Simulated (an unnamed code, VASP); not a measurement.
# Cu2ZnGeTe4 at 2 levels of theory: results, times and hardware

The system is a crystal of composition Cu2ZnGeTe4. A relaxation of cell and atoms at the r²SCAN+rVV10 level (8 atoms, 6×6×6 k mesh) took 2.3 min in the unnamed code, on 4 threads of an Arm Neoverse V2.

Starting cell: 8 atoms, space group I-42m, edges of 7.289 Å, angles of 131.5°, 131.5° and 71.1°, 26.61 Å³ per atom. Relaxation of cell and atoms, run with the unnamed code. Further output: fields on a grid. Settings: plane waves to 500 eV with PAW; a 6×6×6 k mesh; no spin polarisation. r²SCAN+rVV10 took 2.3 min on 4 threads of an Arm Neoverse V2. Result: relaxed volume 26.78 Å³/atom, no gap.

The cell is the same as at the start above. Single point with forces and stress, run with VASP 6.6.1. Settings: plane waves to 600 eV with PAW (Cu, Ge_d, Te, Zn); a 6×6×6 k mesh; no spin polarisation; PBEsol with 1 MPI rank on an Intel Xeon. Result: no gap, pressure 0.1 GPa, largest force 0.014 eV/Å.

The r²SCAN+rVV10 run was launched with `dft run input.yaml --threads 4 --pin off --max-ram 4608MiB --backend cpu --events-out ev --progress --plain --runs-dir out`.

Times are wall-clock times, each measured once on a shared host, where other jobs can slow it. The times of the unnamed code are those of a development build of December 2026. The results hold for the settings shown, and need not be converged.
